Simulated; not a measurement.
# What PBE and PBE0 cost for Sr4Te3

Sr4Te3 has 7 atoms, and is taken here with a charge of −1 and with spin multiplicity 2. A run at the PBE0-D4/def2-TZVPD level (309 basis functions) took 33 s, on 4 threads of an Arm Neoverse V1, building on an earlier run. Every run below took under a minute.

Neighbour distances: Sr–Te 3.04 to 3.13 Å, Sr–Sr 4.05 to 4.63 Å. Single points, computed with an electronic-structure code. Settings: def2-TZVPD (309 functions); unrestricted; no search from other starts; core potential; started from an earlier run. Each one ran with 4 threads of an Arm Neoverse V1.

| Method | Energy (hartree) | Wall time |
| --- | --- | --- |
| PBE-D4 | −927.29438 | 20 s |
| PBE0-D4 | −927.33191 | 33 s |

No cost ratio is given, because of a start from an earlier run.

The PBE0-D4 run was launched with `dft run in.yaml --threads 4 --pin off --events-out ev --progress --plain --max-ram 4787MiB`.

Times are wall-clock times, each measured once on a host shared with other jobs, which makes it rough. The program was a development build of December 2026, and later builds may differ in speed. Results belong to these settings; their convergence is not shown here.
